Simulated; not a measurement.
Timings for C4H8Sn: PBE, CCSD(T) and more

C4H8Sn has 13 atoms, and is taken here as neutral and with spin multiplicity 1. A run at the CCSD(T)/def2-TZVPP level (286 basis functions) took 4.2 s, on one NVIDIA H100 GPU and 2 threads of an AMD EPYC 7R13 (Zen 3). Every run below took under ten seconds.

Neighbour distances: Sn–C 2.20 to 2.64 Å, C–C 1.30 to 1.32 Å, Sn–H 1.78 Å, C–H 1.08 to 1.09 Å. Single points, run with an electronic-structure code. Settings: core potential. Each run used one NVIDIA H100 GPU and 2 threads of an AMD EPYC 7R13 (Zen 3).

Method     Basis                       Energy (hartree)  Correlation energy (hartree)  HOMO–LUMO gap (eV)  Dipole (D)  Wall time  Notes
PBE-D4     def2-TZVPP (286 functions)  −371.29874        –                             2.58                2.12        1.9 s      also forces
r²SCAN-D4  def2-TZVPP (286 functions)  −371.49363        –                             2.92                2.30        2.1 s      also forces
PBE0-D4    def2-TZVPP (286 functions)  −371.32330        –                             4.25                –           1.6 s
ωB97M-V    def2-TZVPP (286 functions)  −371.37148        –                             8.05                2.40        3.1 s      also forces
ωB97X-V    def2-TZVPP (286 functions)  −371.43718        –                             8.26                –           2.7 s
B2PLYP     def2-TZVPP (286 functions)  −371.14945        –                             –                   –           2.4 s      8 frozen orbitals
MP2        def2-QZVPP (550 functions)  −370.69675        −1.24703                      –                   –           3.7 s      8 frozen orbitals
CCSD(T)    def2-TZVPP (286 functions)  −370.51231        −1.07128                      –                   –           4.2 s      8 frozen orbitals

No ratio to PBE-D4/def2-TZVPP is drawn for the higher levels, because of different settings or a GPU on a shared host.

The CCSD(T)/def2-TZVPP run was launched with:
    dft run in.yaml --threads 2 --pin off --events-out ev --progress --plain --max-ram 22528MiB --backend cuda --devices 0, --max-vram 18GiB

Times are wall-clock times, each measured once on a shared host, where other jobs can slow it. Other jobs may have used the GPU too. The times of the program are those of a development build of December 2026. Unless noted, its times include a search for a lower state from other starts. The results hold for the settings shown, and need not be converged.
